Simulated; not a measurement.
# The cost of calculations on Ga32N31I

The system is a supercell of composition Ga32N31I with a charge of +1 per cell. A run at the HSE06 level (64 atoms, 1×1×1 shifted k mesh) finished in 46 s, on one NVIDIA GB300 GPU and 8 threads of an Arm Neoverse V2. Every run below took under a minute.

Cell: 64 atoms, edges of 8.996 Å, angles of 90°, 11.38 Å³ per atom. Single point with forces, populations and analysis of states, run with an electronic-structure code. Settings: plane waves to 420 eV with PAW; a 1×1×1 shifted k mesh; spin-polarised; symmetry off. HSE06 took 46 s on one NVIDIA GB300 GPU and 8 threads of an Arm Neoverse V2. Result: gap 0.52 eV, largest force 0.082 eV/Å, net moment 1.00 μB.

At one k point in this cell, the results of HSE06 may be off.

Starting cell: 64 atoms, edges of 8.996 Å, angles of 90°, 11.38 Å³ per atom. Its atoms' positions may differ from those above. Relaxation of the atoms, computed with an electronic-structure code. Further output: populations. Settings: plane waves to 420 eV with PAW; a 1×1×1 shifted k mesh; spin-polarised; symmetry off. PBEsol took 10 s on one NVIDIA GB300 GPU and 8 threads of an Arm Neoverse V2. Result: gap 0.14 eV, net moment 1.00 μB.

The HSE06 run was launched with `dft run in.yaml --threads 8 --pin off --max-ram 118750MiB --runs-dir r --events-out ev --progress --plain --backend cuda --devices 0,`.

Each time is the wall time of a single run on a shared host, where other jobs can slow it. Other jobs may have used the GPU too. The times of the program are those of a development build of December 2026. With spin, its times can include a search for a lower state. Gaps lie between the cell's highest filled and lowest empty level on the k mesh. The 1×1×1 mesh is coarse, and a denser one would cost more. Some runs may not have reached the lowest state. Results belong to these settings; their convergence is not shown here.
